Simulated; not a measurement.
# The cost of calculations on BPH4OCl2

BPH4OCl2 has 9 atoms, and is taken here as neutral and with spin multiplicity 1. A geometry optimisation at the CAM-B3LYP-D4/def2-SVP level (102 basis functions) needed 16 s, on 4 threads of an Arm Neoverse V1.

Neighbour distances at the start include: B–Cl 1.77 Å, B–P 1.92 Å, B–O 1.34 Å, Cl–H 1.34 Å. No bond of normal length joins BPH3OCl and HCl, which come within 2.62 Å. Geometry optimisation, run with an electronic-structure code. Settings: def2-SVP (102 functions). CAM-B3LYP-D4 took 16 s on 4 threads of an Arm Neoverse V1. Result: energy −1363.85446 hartree, dipole 2.09 D.

Neighbour distances at the start include: B–Cl 1.80 Å, B–P 1.92 Å, B–O 1.35 Å, Cl–H 1.34 Å. No bond of normal length joins BPH3OCl and HCl, which come within 2.13 Å. Geometry optimisation, computed with an electronic-structure code. Settings: def2-SVP (102 functions). BLYP-D4 took 15 s on 2 threads of an Arm Neoverse V2. Result: energy −1363.82514 hartree, dipole 1.02 D.

The CAM-B3LYP-D4 run was launched with `dft run input.yaml --threads 4 --pin off --max-ram 5120MiB --backend cpu --events-out ev --progress --plain --runs-dir out`.

Times are wall-clock times, each measured once on a host shared with other jobs, which makes it rough. The program was a development build of December 2026, and later builds may differ in speed. Unless noted, its times include a search for a lower state from other starts. Results belong to these settings; their convergence is not shown here.
